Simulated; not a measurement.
# The cost of calculations on Sr3Cl4

The system is a crystal of composition Sr3Cl4. A run at the r²SCAN level (7 atoms, 6×6×6 k mesh) finished in 1.8 min, on 1 thread of an Arm Neoverse V2. Every run below took under five minutes.

Cell: 7 atoms, space group Pm-3m, edges of 5.972 Å, angles of 90°, 30.42 Å³ per atom. Single points with forces and stress, run with an electronic-structure code. Settings: no spin polarisation. Each one ran with 1 thread of an Arm Neoverse V2.

| Method | Basis | k mesh | Gap (eV) | Pressure (GPa) | Wall time | Notes |
| --- | --- | --- | --- | --- | --- | --- |
| PBE | PAW, 420 eV | 4×4×4 | none | −0.2 | 4.1 s |  |
| PBEsol | PAW, 420 eV | 6×6×6 | none | −1.8 | 73 s | also bands on a path, DOS, Bader charges, populations and fields on a grid |
| r²SCAN | PAW, 500 eV | 6×6×6 | none | −1.0 | 1.8 min | also bands on a path, DOS, Bader charges, populations and fields on a grid |

No ratio to PBE is drawn for r²SCAN, since the runs differ in settings.

The r²SCAN run was launched with `dft run input.yaml --threads 1 --pin off --max-ram 2048MiB --backend cpu --events-out ev --progress --plain --runs-dir out`.

Times are wall-clock times, each measured once on a shared host, where other jobs can slow it. The times of the program are those of a development build of December 2026. The results hold for the settings shown, and need not be converged.
